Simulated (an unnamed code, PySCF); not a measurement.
C3H6OSi: results and run times by method

C3H6OSi (SMILES CC#C[SiH2]O) has 11 atoms, and is taken here as neutral and with spin multiplicity 1. A run at the CCSD(T)/def2-SVP level (104 basis functions) finished in 9.9 s in the unnamed code, on 2 threads of an Intel Xeon at 2.7 GHz.

Neighbour distances include: Si–O 1.66 Å, Si–C 1.83 Å, C–C 1.22 to 1.45 Å, Si–H 1.49 Å. Single points, computed with the unnamed code. Each one ran with 2 threads of an Intel Xeon at 2.7 GHz.

Method   Basis                       Energy (hartree)  Correlation energy (hartree)  Wall time  Notes
MP2      def2-TZVPP (250 functions)  −481.82689        −0.83622                      7.2 s      9 frozen orbitals
CCSD(T)  def2-SVP (104 functions)    −481.39657        −0.74144                      9.9 s      9 frozen orbitals

No ratio is drawn from the two times, since the runs differ in settings.

Another geometry was used too. Neighbour distances include: Si–O 1.63 Å, Si–C 1.85 Å, C–C 1.20 to 1.45 Å, Si–H 1.46 to 1.47 Å. NMR calculation with field gradients, run with PySCF 2.14.0 (with in-house routines). Settings: pcSseg-1 (122 functions); density fitting; PBE0. Result: mean C shielding 118.8 ppm, mean H shielding 28.84 ppm, HOMO–LUMO gap 7.61 eV.

Another geometry was used too. Neighbour distances include: Si–O 1.63 Å, Si–C 1.85 Å, C–C 1.20 to 1.45 Å, Si–H 1.46 Å. Single point, computed with the unnamed code. Settings: def2-SVP (104 functions); no search from other starts. r²SCAN-D4 took 2.0 s on 2 threads of an Intel Xeon at 2.7 GHz. Result: energy −482.25358 hartree.

The CCSD(T)/def2-SVP run was launched with:
    dft run input.yaml --threads 2 --pin off --max-ram 4350MiB --events-out events.jsonl --progress --plain --runs-dir runs

Each time is the wall time of a single run on a host shared with other jobs, which makes it rough. The times of the unnamed code are those of a development build of December 2026. Unless noted, its times include a search for a lower state from other starts. The results hold for the settings shown, and need not be converged.
